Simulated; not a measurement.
What PBE and CCSD(T) cost for C4H7ClSi

C4H7ClSi (SMILES C=C=C([SiH3])CCl) has 13 atoms, and is taken here as neutral and with spin multiplicity 1. A run at the CCSD(T)/def2-TZVPP level (306 basis functions) took 6.0 s, on one NVIDIA H100 GPU and 2 threads of an AMD EPYC 7R13 (Zen 3). Every run below took under ten seconds.

Neighbour distances include: C–Cl 1.79 Å, Si–C 1.88 Å, C–C 1.30 to 1.50 Å, Si–H 1.48 to 1.49 Å. Single points, computed with an electronic-structure code. Each run used one NVIDIA H100 GPU and 2 threads of an AMD EPYC 7R13 (Zen 3).

Method     Basis                       Energy (hartree)  Correlation energy (hartree)  HOMO–LUMO gap (eV)  Dipole (D)  Wall time  Notes
PBE-D4     def2-TZVPP (306 functions)  −905.80693        –                             5.07                1.95        2.6 s      also forces
r²SCAN-D4  def2-TZVPP (306 functions)  −906.19658        –                             5.49                2.07        3.1 s      also forces
B3LYP-D4   def2-TZVPP (306 functions)  −906.41209        –                             6.77                2.01        3.2 s      also forces
PBE0-D4    def2-TZVPP (306 functions)  −905.88873        –                             7.21                –           2.0 s
ωB97X-V    def2-TZVPP (306 functions)  −906.18730        –                             11.71               –           3.1 s
B2PLYP     def2-TZVPP (306 functions)  −905.95146        –                             –                   –           3.3 s      14 frozen orbitals
MP2        def2-QZVPP (578 functions)  −905.05179        −1.02377                      –                   –           3.9 s      14 frozen orbitals
CCSD(T)    def2-TZVPP (306 functions)  −905.06290        −1.06327                      –                   –           6.0 s      14 frozen orbitals

No ratio to PBE-D4/def2-TZVPP is drawn for the higher levels, because of different settings or a GPU on a shared host.

The CCSD(T)/def2-TZVPP run was launched with:
    dft run in.yaml --threads 2 --pin off --events-out ev --progress --plain --max-ram 22528MiB --backend cuda --devices 0, --max-vram 18GiB

Times are wall-clock times, each measured once on a host shared with other jobs, which makes it rough. Other jobs may have used the GPU too. The program was a development build of December 2026, and later builds may differ in speed. Unless noted, its times include a search for a lower state from other starts. Results belong to these settings; their convergence is not shown here.
